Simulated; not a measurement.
# Timings for CH4BOSi: PBE, CCSD(T) and more

CH4BOSi has 8 atoms, and is taken here with a charge of −1 and with spin multiplicity 1. A run at the CCSD(T)/def2-TZVPPD level (230 basis functions) took 2.3 min, on 2 threads of an Arm Neoverse V1. Every run below took under five minutes.

Neighbour distances include: Si–C 1.94 Å, B–Si 2.37 Å, C–O 1.22 Å, B–C 1.58 Å. Single points, computed with an electronic-structure code. Settings: def2-TZVPPD (230 functions). Hardware for each run: 2 threads of an Arm Neoverse V1.

| Method | Energy (hartree) | Correlation energy (hartree) | HOMO–LUMO gap (eV) | Wall time | Notes |
| --- | --- | --- | --- | --- | --- |
| PBE-D4 | −429.82312 | – | – | 3.3 s |  |
| r²SCAN-D4 | −430.02869 | – | – | 6.0 s |  |
| B3LYP-D4 | −430.17346 | – | – | 4.2 s |  |
| PBE0-D4 | −429.84932 | – | 3.78 | 3.6 s |  |
| ωB97M-V | −430.05276 | – | – | 15 s |  |
| CCSD(T) | −429.39535 | −0.70945 | – | 2.3 min | 8 frozen orbitals |

With matching settings and hardware, r²SCAN-D4 took about 1.8 times as long as PBE-D4, ωB97M-V about 4.4 times and CCSD(T) about 41 times.

The CCSD(T) run was launched with `dft run in.yaml --threads 2 --pin off --events-out ev --progress --plain --max-ram 4352MiB`.

Times are wall-clock times, each measured once on a shared host, where other jobs can slow it. The program was a development build of December 2026, and later builds may differ in speed. Unless noted, its times include a search for a lower state from other starts. The results hold for the settings shown, and need not be converged.
